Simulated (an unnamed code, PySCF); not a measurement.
# The cost of calculations on C5H9FSe

C5H9FSe (SMILES CC1CC[Se]C1F) has 16 atoms, and is taken here as neutral and with spin multiplicity 1. A run at the CCSD(T)/def2-SVP level (161 basis functions) took 89 s in the unnamed code, on 4 threads of an Arm Neoverse V1.

Neighbour distances: C–Se 1.96 to 1.97 Å, C–F 1.37 Å, C–C 1.52 to 1.53 Å, C–H 1.10 Å. Single points, computed with the unnamed code. Hardware for each run: 4 threads of an Arm Neoverse V1.
- MP2 (def2-TZVPP, 360 functions; 15 frozen orbitals): 21 s; energy −2695.35459 hartree, correlation energy −1.38211 hartree
- CCSD(T) (def2-SVP, 161 functions; 15 frozen orbitals): 89 s; energy −2694.55433 hartree, correlation energy −1.21859 hartree

No cost ratio is given, since the runs differ in settings.

Another geometry was used too. Neighbour distances: C–Se 1.98 Å, C–F 1.37 Å, C–C 1.52 to 1.53 Å, C–H 1.09 to 1.10 Å. TDDFT calculation with polarisability, computed with PySCF 2.14.0 (with in-house routines). Settings: def2-SVPD (236 functions); density fitting; PBE0 (6 singlets and 2 triplets). Result: lowest singlet excitation 4.57 eV, HOMO–LUMO gap 6.17 eV.

Neighbour distances: C–Se 1.98 Å, C–F 1.37 Å, C–C 1.52 to 1.53 Å, C–H 1.09 to 1.10 Å. Single point, computed with the unnamed code. Settings: def2-SVP (161 functions); no search from other starts. r²SCAN-D4 took 3.3 s on 4 threads of an Arm Neoverse V1. Result: energy −2696.66941 hartree.

The CCSD(T)/def2-SVP run was launched with `dft run input.yaml --threads 4 --pin off --max-ram 7830MiB --events-out events.jsonl --progress --plain --runs-dir runs`.

Each time is the wall time of a single run on a shared host, where other jobs can slow it. The unnamed code was a development build of December 2026, and later builds may differ in speed. Unless noted, its times include a search for a lower state from other starts. Results belong to these settings; their convergence is not shown here.
